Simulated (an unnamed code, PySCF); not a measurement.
# C3H3FN2S: results and run times by method

C3H3FN2S (SMILES Cc1nc(F)ns1) has 10 atoms, and is taken here as neutral and with spin multiplicity 1. A run at the CCSD(T)/def2-SVP level (117 basis functions) took 18 s in the unnamed code, on 2 threads of an Intel Xeon at 2.7 GHz.

Neighbour distances include: N–S 1.63 Å, C–S 1.75 Å, C–F 1.31 Å, C–N 1.29 to 1.34 Å. NMR calculations, run with PySCF 2.14.0 (with in-house routines). Settings: density fitting. Each one ran with 1 thread of an Arm Neoverse V2.

| Method | Basis | Mean C shielding (ppm) | Mean H shielding (ppm) | HOMO–LUMO gap (eV) | Notes |
| --- | --- | --- | --- | --- | --- |
| PW91 | Sadlej pVTZ (203 functions) | 65.7 | 29.02 | 4.28 | also field gradients and a triplet excitation |
| B3LYP | aug-cc-pVDZ (192 functions) | 67.2 | 28.96 | 5.88 |  |
| PBE0 | pcSseg-1 (141 functions) | 56.1 | 28.73 | 6.37 | also field gradients |

No ratio to PW91 is drawn for B3LYP/aug-cc-pVDZ or PBE0/pcSseg-1, since the runs differ in settings.

Another geometry was used too. Neighbour distances include: N–S 1.67 Å, C–S 1.74 Å, C–F 1.31 Å, C–N 1.31 to 1.35 Å. Single points, computed with the unnamed code. Each one ran with 2 threads of an Intel Xeon at 2.7 GHz.

| Method | Basis | Energy (hartree) | Correlation energy (hartree) | Wall time | Notes |
| --- | --- | --- | --- | --- | --- |
| MP2 | def2-TZVPP (270 functions) | −722.63711 | −1.29019 | 9.9 s | 11 frozen orbitals |
| CCSD(T) | def2-SVP (117 functions) | −721.91651 | −1.10026 | 18 s | 11 frozen orbitals |

No ratio is drawn from the two times, since the runs differ in settings.

Neighbour distances include: N–S 1.63 Å, C–S 1.75 Å, C–F 1.31 Å, C–N 1.29 to 1.34 Å. Single point, computed with the unnamed code. Settings: def2-SVP (117 functions); no search from other starts. r²SCAN-D4 took 1.8 s on 2 threads of an Intel Xeon at 2.7 GHz. Result: energy −723.09472 hartree.

The CCSD(T)/def2-SVP run was launched with `dft run input.yaml --threads 2 --pin off --max-ram 4350MiB --events-out events.jsonl --progress --plain --runs-dir runs`.

Times are wall-clock times, each measured once on a host shared with other jobs, which makes it rough. The unnamed code was a development build of December 2026, and later builds may differ in speed. Unless noted, its times include a search for a lower state from other starts. Results belong to these settings; their convergence is not shown here.
